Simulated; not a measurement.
# How long does PBE0 take for C11H22Se?

C11H22Se has 34 atoms, and is taken here with a charge of −1 and with spin multiplicity 2. A run at the PBE0-D4/def2-SVP level (296 basis functions) finished in 25 s, on 4 threads of an Arm Neoverse V1. Every run below took under a minute.

Neighbour distances: C–Se 1.98 Å, C–C 1.34 to 1.54 Å, Se–H 1.49 Å, C–H 1.10 to 1.11 Å. Single points, computed with an electronic-structure code. Settings: def2-SVP (296 functions); unrestricted; no search from other starts. Each one ran with 4 threads of an Arm Neoverse V1.

| Method | Energy (hartree) | Wall time | Notes |
| --- | --- | --- | --- |
| PBE-D4 | −2832.35679 | 14 s | started from an earlier run |
| HF | −2828.45765 | 44 s | started from an earlier run |
| PBE0-D4 | −2832.50354 | 25 s |  |

No ratio to PBE-D4 is drawn for PBE0-D4, since the runs differ in settings. The highest filled level lies above zero in at least one run, where the extra charge is then held only by the finite basis.

The PBE0-D4 run was launched with `dft run in.yaml --threads 4 --pin off --events-out ev --progress --plain --max-ram 6963MiB`.

Times are wall-clock times, each measured once on a shared host, where other jobs can slow it. The program was a development build of December 2026, and later builds may differ in speed. The results hold for the settings shown, and need not be converged.
